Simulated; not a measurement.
# How long does CCSD(T) take for C4H8SSi?

C4H8SSi (SMILES C1=CSC[SiH2]C1) has 14 atoms, and is taken here as neutral and with spin multiplicity 1. A run at the CCSD(T)/def2-SVP level (132 basis functions) finished in 15 s, on 4 threads of an Arm Neoverse V1.

Neighbour distances include: C–S 1.76 to 1.83 Å, Si–C 1.89 Å, C–C 1.34 to 1.51 Å, Si–H 1.49 Å. Single points, run with an electronic-structure code. Hardware for each run: 4 threads of an Arm Neoverse V1.
- MP2 (def2-TZVPP, 320 functions; 14 frozen orbitals): 8.1 s; energy −843.61437 hartree, correlation energy −0.95862 hartree
- CCSD(T) (def2-SVP, 132 functions; 14 frozen orbitals): 15 s; energy −843.11273 hartree, correlation energy −0.87108 hartree

No ratio is drawn from the two times, since the runs differ in settings.

Another geometry was used too. Neighbour distances include: C–S 1.75 to 1.82 Å, Si–C 1.90 Å, C–C 1.33 to 1.50 Å, Si–H 1.46 Å. Single point, run with an electronic-structure code. Settings: def2-SVP (132 functions); no search from other starts. r²SCAN-D4 took 2.2 s on 4 threads of an Arm Neoverse V1. Result: energy −844.42976 hartree.

The CCSD(T)/def2-SVP run was launched with `dft run input.yaml --threads 4 --pin off --max-ram 7830MiB --events-out events.jsonl --progress --plain --runs-dir runs`.

Each time is the wall time of a single run on a host shared with other jobs, which makes it rough. The times of the program are those of a development build of December 2026. Unless noted, its times include a search for a lower state from other starts. The results hold for the settings shown, and need not be converged.
